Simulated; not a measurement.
# The cost of calculations on CHOS2

CHOS2 (SMILES S=CO[S-]) has 5 atoms, and is taken here with a charge of −1 and with spin multiplicity 1. A run at the r²SCAN-D4/def2-SVPD level (105 basis functions) needed 2.7 s, on 2 threads of an Intel Xeon at 2.5 GHz (Skylake/Cascade Lake). Every run below took under ten seconds.

Neighbour distances: S–O 1.70 Å, C–S 1.65 Å, C–O 1.28 Å, C–H 1.09 Å. Single points, computed with an electronic-structure code. Hardware for each run: 2 threads of an Intel Xeon at 2.5 GHz (Skylake/Cascade Lake).

| Method | Basis | Energy (hartree) | HOMO–LUMO gap (eV) | Wall time | Notes |
| --- | --- | --- | --- | --- | --- |
| r²SCAN-D4 | def2-SVPD (105 functions) | −909.90665 | 2.41 | 2.7 s | no search from other starts |
| HF | STO-3G (29 functions) | −897.95872 | – | 0.31 s |  |

No cost ratio is given, since the runs differ in settings.

The r²SCAN-D4/def2-SVPD run was launched with `dft run input.yaml --threads 2 --pin off --max-ram 4350MiB --events-out events.jsonl --progress --plain --runs-dir runs`.

Each time is the wall time of a single run on a host shared with other jobs, which makes it rough. The times of the program are those of a development build of December 2026. Unless noted, its times include a search for a lower state from other starts. The results hold for the settings shown, and need not be converged.
